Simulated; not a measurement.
# Timings for RhAuO2: PBE, HSE06 and more

The system is a crystal of composition RhAuO2. A run at the HSE06 level (4 atoms, 6×6×6 k mesh) finished in 67 s, on 2 threads of an Arm Neoverse V2. Every run below took under five minutes.

Cell: 4 atoms, space group R-3m, edges of 6.436 Å, angles of 28.1°, 13.04 Å³ per atom. Single points with forces, stress, populations and fields on a grid, computed with an electronic-structure code. Settings: no spin polarisation. Hardware for each run: 2 threads of an Arm Neoverse V2.
- PBE (plane waves to 420 eV with PAW; 12×12×12 mesh; also bands on a path, DOS and Bader charges): 49 s; gap 0.37 eV, pressure 0.0 GPa, largest force 0.000 eV/Å
- r²SCAN (plane waves to 500 eV with PAW; 12×12×12 mesh): 22 s; gap 0.69 eV, pressure −4.8 GPa, largest force 0.054 eV/Å
- HSE06 (plane waves to 420 eV with PAW; 6×6×6 mesh): 67 s; gap 1.78 eV, pressure −6.8 GPa, largest force 0.108 eV/Å

No ratio to PBE is drawn for r²SCAN or HSE06, since the runs differ in settings.

The HSE06 run was launched with `dft run input.yaml --threads 2 --pin off --max-ram 2662MiB --backend cpu --events-out ev --progress --plain --runs-dir out`.

Each time is the wall time of a single run on a host shared with other jobs, which makes it rough. The program was a development build of December 2026, and later builds may differ in speed. Gaps are read on the k mesh, which can miss the band edges. Results belong to these settings; their convergence is not shown here.
